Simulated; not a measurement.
MgYIn at 2 levels of theory: results, times and hardware

The system is a crystal of composition MgYIn. A run at the r²SCAN level (9 atoms, 3×3×4 k mesh) took 32 s, on 1 thread of an Arm Neoverse V2. Every run below took under five minutes.

Starting cell: 9 atoms, space group P-62m, edges of 7.515, 7.515 and 4.668 Å, angles of 90°, 90° and 120°, 25.37 Å³ per atom. Relaxation of cell and atoms, computed with an electronic-structure code. Settings: plane waves to 420 eV with PAW; a 6×6×8 k mesh; no spin polarisation. PBE took 2.5 min on 1 thread of an Arm Neoverse V2. Result: relaxed volume 25.65 Å³/atom, no gap.

Another cell: 9 atoms, space group P-62m, edges of 7.676, 7.676 and 4.668 Å, angles of 90°, 90° and 60°, 26.46 Å³ per atom. Single point with forces and stress, computed with an electronic-structure code. Settings: plane waves to 500 eV with PAW; a 3×3×4 k mesh; no spin polarisation. r²SCAN took 32 s on 1 thread of an Arm Neoverse V2. Result: no gap, pressure −2.1 GPa, largest force 0.102 eV/Å.

The r²SCAN run was launched with:
    dft run input.yaml --threads 1 --pin off --max-ram 2560MiB --backend cpu --events-out ev --progress --plain --runs-dir out

Times are wall-clock times, each measured once on a host shared with other jobs, which makes it rough. The program was a development build of December 2026, and later builds may differ in speed. Results belong to these settings; their convergence is not shown here.
